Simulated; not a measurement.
# ScZn15HO16 at 2 levels of theory: results, times and hardware

The system is a supercell of composition ScZn15HO16 with a charge of +1 per cell. A run at the HSE06 level (33 atoms, 1×1×1 shifted k mesh) needed 18 s, on one NVIDIA H100 GPU and 4 threads of an AMD EPYC 7R13 (Zen 3).

Cell: 33 atoms, edges of 6.460, 6.460 and 10.429 Å, angles of 90°, 90° and 120°, 11.42 Å³ per atom. Single points with forces, populations and analysis of states, computed with an electronic-structure code. Settings: a 1×1×1 shifted k mesh; spin-polarised; symmetry off.
- r²SCAN (plane waves to 500 eV with PAW): 44 s on 4 threads of an AMD EPYC 7R13 (Zen 3); gap 1.47 eV, largest force 0.150 eV/Å, net moment 1.00 μB
- HSE06 (plane waves to 420 eV with PAW): 18 s on one NVIDIA H100 GPU and 4 threads of an AMD EPYC 7R13 (Zen 3); gap 2.54 eV, largest force 0.293 eV/Å, net moment 1.00 μB

No ratio is drawn from the two times, since the runs differ in hardware and settings. At one k point in this cell, the results of HSE06 may be off.

The HSE06 run was launched with `dft run in.yaml --threads 4 --pin off --max-ram 42750MiB --runs-dir r --events-out ev --progress --plain --backend cuda --devices 0, --max-vram 37GiB`.

Each time is the wall time of a single run on a shared host, where other jobs can slow it. Other jobs may have used the GPU too. The program was a development build of December 2026, and later builds may differ in speed. With spin, its times can include a search for a lower state. Gaps lie between the cell's highest filled and lowest empty level on the k mesh. The 1×1×1 mesh is coarse, and a denser one would cost more. Results belong to these settings; their convergence is not shown here.
